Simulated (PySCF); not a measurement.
# C7H10F2O at 2 levels of theory: results, times and hardware

C7H10F2O (SMILES CCC1CC(F)(C(=O)F)C1) has 20 atoms, and is taken here as neutral and with spin multiplicity 1. An NMR calculation at the B3LYP/pcSseg-1 level (220 basis functions) took 41 s in PySCF, on 1 thread of an Arm Neoverse V2. Every run below took under a minute.

Neighbour distances: C–F 1.33 to 1.36 Å, C–O 1.19 Å, C–C 1.51 to 1.55 Å, C–H 1.10 Å. NMR calculations, computed with PySCF 2.14.0 (with in-house routines). Settings: pcSseg-1 (220 functions); density fitting. Each run used 1 thread of an Arm Neoverse V2.

| Method | Mean C shielding (ppm) | Mean H shielding (ppm) | HOMO–LUMO gap (eV) | Wall time | Notes |
| --- | --- | --- | --- | --- | --- |
| B3LYP | 119.0 | 29.63 | 7.54 | 41 s |  |
| PBE0 | 125.1 | 29.42 | 7.92 | 42 s | continuum solvent, water |

No cost ratio is given, since the runs differ in settings.

Times are wall-clock times, each measured once on a host shared with other jobs, which makes it rough. Results belong to these settings; their convergence is not shown here.
